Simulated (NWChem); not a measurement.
# How long does B3LYP take for C3H8Si?

C3H8Si (SMILES CC[Si]C) has 12 atoms, and is taken here as neutral and with spin multiplicity 1. A run at the B3LYP/6-31G* level (80 basis functions) finished in 46 s in NWChem, on 1 thread of an Intel Xeon Platinum 8375C (Ice Lake). Every run below took under a minute.

Neighbour distances: Si–C 1.90 Å, C–C 1.52 Å, C–H 1.09 to 1.11 Å. Single points with forces, computed with NWChem 7.3.0. Hardware for each run: 1 thread of an Intel Xeon Platinum 8375C (Ice Lake).
- HF (3-21G, 56 functions): 4.2 s; energy −404.97778 hartree
- B3LYP (6-31G*, 80 functions; Cartesian functions): 46 s; energy −408.57859 hartree, HOMO–LUMO gap 3.42 eV, dipole 1.54 D

No cost ratio is given, since the runs differ in settings.

The B3LYP/6-31G* run was launched with `nwchem c3h8si.nw > c3h8si.out`.

Times are wall-clock times, each measured once on a shared host, where other jobs can slow it. Results belong to these settings; their convergence is not shown here.
